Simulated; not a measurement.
Timings for Sr2Mg3H10: PBE and r²SCAN

The system is a periodic cell of composition Sr2Mg3H10. A run at the r²SCAN level (30 atoms, 5×5×4 k mesh) needed 2.4 min, on 1 thread of an Intel Xeon Platinum 8259CL (Cascade Lake). Every run below took under five minutes.

Cell: 30 atoms, space group C2/m, edges of 9.218, 9.218 and 7.485 Å, angles of 110.1°, 110.1° and 36°, 11.62 Å³ per atom. Single points with forces, stress, populations and field gradients, run with an electronic-structure code. Settings: a 5×5×4 k mesh; no spin polarisation. Each one ran with 1 thread of an Intel Xeon Platinum 8259CL (Cascade Lake).

Method  Basis        Gap (eV)  Pressure (GPa)  Largest force (eV/Å)  Wall time
PBE     PAW, 420 eV  2.92      0.0             0.047                 69 s
r²SCAN  PAW, 500 eV  3.45      −0.7            0.090                 2.4 min

No ratio is drawn from the two times, since the runs differ in settings.

The r²SCAN run was launched with:
    dft run input.yaml --threads 1 --pin off --max-ram 2560MiB --backend cpu --events-out ev --progress --plain --runs-dir out

Each time is the wall time of a single run on a host shared with other jobs, which makes it rough. The program was a development build of December 2026, and later builds may differ in speed. Gaps are read on the k mesh, which can miss the band edges. The results hold for the settings shown, and need not be converged.
